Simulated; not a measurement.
What PBE and HSE06 cost for Zr32O65

The system is a supercell of composition Zr32O65. A run at the HSE06 level (97 atoms, 1×1×1 k mesh) needed 74 s, on 8 threads of an Intel Xeon 6975P-C (Granite Rapids), building on an earlier run.

Cell: 97 atoms, edges of 10.241, 10.241 and 10.568 Å, angles of 90°, 11.43 Å³ per atom. Single points with forces, computed with an electronic-structure code. Settings: a 1×1×1 k mesh; no spin polarisation. Each run used 8 threads of an Intel Xeon 6975P-C (Granite Rapids).

Method  Basis                         Gap (eV)  Largest force (eV/Å)  Wall time  Notes
PBE     PAW (an earlier set), 420 eV  4.01      0.022                 2.8 s      started from an earlier run
r²SCAN  PAW (an earlier set), 500 eV  4.53      0.330                 11 s
HSE06   PAW (an earlier set), 420 eV  5.72      1.097                 74 s       started from an earlier run; also populations and analysis of states

No ratio to PBE is drawn for r²SCAN or HSE06, since the runs differ in settings. From PBE to HSE06 the gap goes from 4.01 to 5.72 eV.

Another structure of this composition: 97 atoms, edges of 10.256, 10.423 and 10.590 Å, angles of 90°, 99.6° and 90°, 11.51 Å³ per atom. Single points with forces, populations and analysis of states, run with an electronic-structure code. Settings: a 1×1×1 shifted k mesh; no spin polarisation; symmetry off. Each run used one NVIDIA GB200 GPU and 8 threads of an Arm Neoverse V2.

Method  Basis        Gap (eV)  Largest force (eV/Å)  Wall time
r²SCAN  PAW, 500 eV  4.26      0.142                 4.5 s
HSE06   PAW, 420 eV  5.40      0.623                 35 s

No cost ratio is given, since the runs differ in settings.

The HSE06 (CPU) run was launched with:
    dft run input.yaml --threads 8 --pin off --max-ram 19783MiB --backend cpu --events-out ev --progress --plain --runs-dir out

Times are wall-clock times, each measured once on a host shared with other jobs, which makes it rough. Other jobs may have used the GPU too. The program was a development build of December 2026, and later builds may differ in speed. Gaps lie between the cell's highest filled and lowest empty level on the k mesh. The results hold for the settings shown, and need not be converged.
